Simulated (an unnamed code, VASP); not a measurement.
# Ga7Al9P16 at 3 levels of theory: results, times and hardware

The system is an interface cell of composition Ga7Al9P16. A run at the HSE06 level (32 atoms, 4×4×1 k mesh) needed 98 s in the unnamed code, on one NVIDIA H100 GPU and 4 threads of an AMD EPYC 7R13 (Zen 3).

Cell: 32 atoms, edges of 3.868, 3.868 and 43.531 Å, angles of 90°. Single points with forces, populations and analysis of states, computed with the unnamed code. Settings: a 4×4×1 k mesh; no spin polarisation. Hardware for each run: one NVIDIA H100 GPU and 4 threads of an AMD EPYC 7R13 (Zen 3).
- r²SCAN (plane waves to 500 eV with PAW; also fields on a grid): 8.1 s; gap 1.55 eV, largest force 0.042 eV/Å
- HSE06 (plane waves to 420 eV with PAW): 98 s; gap 1.94 eV, largest force 0.085 eV/Å

No cost ratio is given, since the runs differ in settings.

The cell is the same as above. Single points with forces and stress, run with VASP 6.6.1. Settings: no spin polarisation. Each run used 1 MPI rank on an AMD EPYC (Zen 5).
- PBEsol (plane waves to 400 eV with PAW (Al, Ga_d, P); 6×6×1 mesh): gap 1.13 eV, largest force 0.015 eV/Å
- r²SCAN (plane waves to 440 eV with PAW (Al, Ga_d, P); 4×4×1 mesh; also fields on a grid): gap 1.55 eV, largest force 0.068 eV/Å

The HSE06 run was launched with `dft run in.yaml --threads 4 --pin off --max-ram 61750MiB --runs-dir r --events-out ev --progress --plain --backend cuda --devices 0, --max-vram 37GiB`.

Times are wall-clock times, each measured once on a shared host, where other jobs can slow it. Other jobs may have used the GPU too. The unnamed code was a development build of December 2026, and later builds may differ in speed. Gaps lie between the cell's highest filled and lowest empty level on the k mesh. The results hold for the settings shown, and need not be converged.
